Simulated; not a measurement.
# What r²SCAN and CCSD(T) cost for C4H7FSSi

C4H7FSSi (SMILES F[SiH]1C=CSCC1) has 14 atoms, and is taken here as neutral and with spin multiplicity 1. A run at the CCSD(T)/def2-SVP level (141 basis functions) needed 26 s, on 4 threads of an Arm Neoverse V1. Every run below took under a minute.

Neighbour distances include: Si–F 1.63 Å, C–S 1.74 to 1.82 Å, Si–C 1.85 to 1.87 Å, C–C 1.35 to 1.52 Å. Single points, computed with an electronic-structure code. Each one ran with 4 threads of an Arm Neoverse V1.
- PBE0 (def2-SVPD, 210 functions; also forces): 6.9 s; energy −943.29258 hartree, HOMO–LUMO gap 5.73 eV, dipole 1.84 D
- MP2 (def2-TZVPP, 337 functions; 15 frozen orbitals): 11 s; energy −942.83449 hartree, correlation energy −1.19853 hartree
- CCSD(T) (def2-SVP, 141 functions; 15 frozen orbitals): 26 s; energy −942.13252 hartree, correlation energy −1.04442 hartree

No ratio to PBE0/def2-SVPD is drawn for MP2/def2-TZVPP or CCSD(T)/def2-SVP, since the runs differ in settings.

Another geometry was used too. Neighbour distances include: Si–F 1.62 Å, C–S 1.74 to 1.83 Å, Si–C 1.86 to 1.90 Å, C–C 1.34 to 1.52 Å. Single point, computed with an electronic-structure code. Settings: def2-SVP (141 functions); no search from other starts. r²SCAN-D4 took 2.3 s on 4 threads of an Arm Neoverse V1. Result: energy −943.62304 hartree.

The CCSD(T)/def2-SVP run was launched with `dft run input.yaml --threads 4 --pin off --max-ram 7830MiB --events-out events.jsonl --progress --plain --runs-dir runs`.

Each time is the wall time of a single run on a host shared with other jobs, which makes it rough. The program was a development build of December 2026, and later builds may differ in speed. Unless noted, its times include a search for a lower state from other starts. The results hold for the settings shown, and need not be converged.
